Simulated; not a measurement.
How long does r²SCAN take for C3H2OZn?

C3H2OZn has 7 atoms, and is taken here as neutral and with spin multiplicity 1. A run at the r²SCAN-D4/def2-SVP level (97 basis functions) finished in 5.4 s, on 1 thread of an Intel Xeon at 2.5 GHz (Skylake/Cascade Lake). Every run below took under ten seconds.

Neighbour distances: Zn–C 2.23 to 2.46 Å, C–O 1.19 Å, C–C 1.29 to 1.32 Å, C–H 1.08 Å. Single points, run with an electronic-structure code. Each one ran with 1 thread of an Intel Xeon at 2.5 GHz (Skylake/Cascade Lake).

Method     Basis                    Energy (hartree)  Wall time  Notes
r²SCAN-D4  def2-SVP (97 functions)  −1969.51095       5.4 s      no search from other starts
HF         STO-3G (40 functions)    −1944.23257       5.4 s

No ratio is drawn from the two times, since the runs differ in settings.

The r²SCAN-D4/def2-SVP run was launched with:
    dft run input.yaml --threads 1 --pin off --max-ram 2610MiB --events-out events.jsonl --progress --plain --runs-dir runs

Times are wall-clock times, each measured once on a host shared with other jobs, which makes it rough. The program was a development build of December 2026, and later builds may differ in speed. Unless noted, its times include a search for a lower state from other starts. Results belong to these settings; their convergence is not shown here.
